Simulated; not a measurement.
# How long does CCSD(T) take for C2H2BF?

C2H2BF has 6 atoms, and is taken here as neutral and with spin multiplicity 1. A run at the CCSD(T)/def2-TZVPP level (152 basis functions) took 20 s, on 2 threads of an Arm Neoverse V1. Every run below took under a minute.

Neighbour distances: C–C 1.21 Å, B–C 1.52 Å, F–H 0.92 Å, C–H 1.07 Å. No bond of normal length joins C2HB and HF, which come within 2.12 Å. Single points, computed with an electronic-structure code. Settings: def2-TZVPP (152 functions). Hardware for each run: 2 threads of an Arm Neoverse V1.

| Method | Energy (hartree) | Correlation energy (hartree) | HOMO–LUMO gap (eV) | Wall time | Notes |
| --- | --- | --- | --- | --- | --- |
| PBE-D4 | −201.75604 | – | – | 1.1 s |  |
| r²SCAN-D4 | −201.88205 | – | – | 2.2 s |  |
| B3LYP-D4 | −202.01200 | – | – | 1.4 s |  |
| PBE0-D4 | −201.76279 | – | 3.89 | 1.4 s |  |
| ωB97M-V | −201.93357 | – | – | 4.0 s |  |
| CCSD(T) | −201.61856 | −0.68608 | – | 20 s | 4 frozen orbitals |

On like hardware and at like settings, r²SCAN-D4 took about 2.1 times as long as PBE-D4, ωB97M-V about 3.8 times and CCSD(T) about 19 times.

The CCSD(T) run was launched with `dft run in.yaml --threads 2 --pin off --events-out ev --progress --plain --max-ram 4352MiB`.

Each time is the wall time of a single run on a host shared with other jobs, which makes it rough. The times of the program are those of a development build of December 2026. Unless noted, its times include a search for a lower state from other starts. The results hold for the settings shown, and need not be converged.
